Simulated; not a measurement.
# SrIF: results and run times by method

The system is a crystal of composition SrIF. A run at the HSE06 level (6 atoms, 4×4×2 k mesh) took 90 s, on 4 threads of an Intel Xeon at 2.5 GHz (Skylake/Cascade Lake).

Cell: 6 atoms, space group P4/nmm, edges of 4.247, 4.247 and 8.768 Å, angles of 90°, 26.36 Å³ per atom. Single points with forces and stress, computed with an electronic-structure code. Settings: no spin polarisation.

| Method | Basis | k mesh | Gap (eV) | Pressure (GPa) | Largest force (eV/Å) | Wall time | Hardware | Notes |
| --- | --- | --- | --- | --- | --- | --- | --- | --- |
| PBE | PAW, 420 eV | 6×6×4 | 4.46 | 1.9 | 0.130 | 8.0 s | 2 threads, Arm Neoverse V1 | also bands on a path |
| PBEsol | PAW, 420 eV | 4×4×2 | 4.28 | −0.6 | 0.036 | 4.6 s | 4 threads, Intel Xeon at 2.5 GHz (Skylake/Cascade Lake) |  |
| r²SCAN | PAW, 500 eV | 6×6×4 | 5.01 | 0.9 | 0.021 | 14 s | 2 threads, Arm Neoverse V1 | also bands on a path |
| HF | PAW, 420 eV | 4×4×2 | 11.64 | 4.8 | 0.126 | 70 s | 4 threads, Arm Neoverse V1 | also bands on a path |
| HSE06 | PAW, 420 eV | 4×4×2 | 5.53 | 1.1 | 0.044 | 90 s | 4 threads, Intel Xeon at 2.5 GHz (Skylake/Cascade Lake) |  |
| PBE0 | PAW, 420 eV | 4×4×2 | 6.23 | 1.0 | 0.035 | 57 s | 4 threads, Arm Neoverse V1 | also bands on a path and fields on a grid |

On like hardware and at like settings, HSE06 took about 19 times as long as PBEsol. No ratio to PBEsol is drawn for r²SCAN or PBE0, since the runs differ in hardware and settings. From PBEsol to HSE06 the gap goes from 4.28 to 5.53 eV.

Starting cell: 6 atoms, space group P4/nmm, edges of 4.242, 4.242 and 8.758 Å, angles of 90°, 26.27 Å³ per atom. Relaxations of cell and atoms, run with an electronic-structure code. Settings: a 6×6×4 k mesh; no spin polarisation. Each run used 4 threads of an Arm Neoverse V1.

| Method | Basis | Relaxed volume (Å³/atom) | Gap (eV) | Wall time | Notes |
| --- | --- | --- | --- | --- | --- |
| PBE-D4 | PAW, 420 eV | 26.54 | 4.40 | 15 s |  |
| r²SCAN+rVV10 | PAW, 500 eV | 26.36 | 4.95 | 42 s | also fields on a grid |

No cost ratio is given, since the runs differ in settings.

The HSE06 run was launched with `dft run input.yaml --threads 4 --pin off --max-ram 4608MiB --backend cpu --events-out ev --progress --plain --runs-dir out`.

Times are wall-clock times, each measured once on a shared host, where other jobs can slow it. The program was a development build of December 2026, and later builds may differ in speed. Gaps are read on the k mesh, which can miss the band edges. The results hold for the settings shown, and need not be converged.
